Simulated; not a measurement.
# CH4BrSiSn at 2 levels of theory: results, times and hardware

CH4BrSiSn has 8 atoms, and is taken here with a charge of +1 and with spin multiplicity 1. A run at the r²SCAN-D4/def2-SVP level (110 basis functions) needed 2.2 s, on 2 threads of an Arm Neoverse V1. Every run below took under ten seconds.

Neighbour distances: Sn–Br 2.57 Å, Si–C 1.81 Å, Si–H 1.46 Å, C–H 1.11 Å. No bond of normal length joins CH4Si and SnBr, which come within 2.84 Å. Single points, run with an electronic-structure code. Hardware for each run: 2 threads of an Arm Neoverse V1.
- r²SCAN-D4 (def2-SVP, 110 functions; no search from other starts; core potential): 2.2 s; energy −3117.75913 hartree
- HF (STO-3G, 63 functions): 0.83 s; energy −8833.02713 hartree

No ratio is drawn from the two times, since the runs differ in settings.

The r²SCAN-D4/def2-SVP run was launched with `dft run input.yaml --threads 2 --pin off --max-ram 4350MiB --events-out events.jsonl --progress --plain --runs-dir runs`.

Times are wall-clock times, each measured once on a host shared with other jobs, which makes it rough. The program was a development build of December 2026, and later builds may differ in speed. Unless noted, its times include a search for a lower state from other starts. The results hold for the settings shown, and need not be converged.
